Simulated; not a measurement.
# CH3FSeSi at 2 levels of theory: results, times and hardware

CH3FSeSi (SMILES C=[Si]=[Se].F) has 7 atoms, and is taken here as neutral and with spin multiplicity 1. A run at the r²SCAN-D4/def2-SVP level (93 basis functions) finished in 1.8 s, on 2 threads of an Arm Neoverse V1. Every run below took under ten seconds.

Neighbour distances: Si–Se 2.11 Å, Si–C 1.75 Å, F–H 0.95 Å, C–H 1.08 Å. No bond of normal length joins CH2SeSi and HF, which come within 2.41 Å. Single points, run with an electronic-structure code. Each run used 2 threads of an Arm Neoverse V1.

| Method | Basis | Energy (hartree) | Wall time | Notes |
| --- | --- | --- | --- | --- |
| r²SCAN-D4 | def2-SVP (93 functions) | −2830.15860 | 1.8 s | no search from other starts |
| HF | STO-3G (40 functions) | −2796.17774 | 0.24 s |  |

No ratio is drawn from the two times, since the runs differ in settings.

The r²SCAN-D4/def2-SVP run was launched with `dft run input.yaml --threads 2 --pin off --max-ram 4350MiB --events-out events.jsonl --progress --plain --runs-dir runs`.

Times are wall-clock times, each measured once on a shared host, where other jobs can slow it. The program was a development build of December 2026, and later builds may differ in speed. Unless noted, its times include a search for a lower state from other starts. Results belong to these settings; their convergence is not shown here.
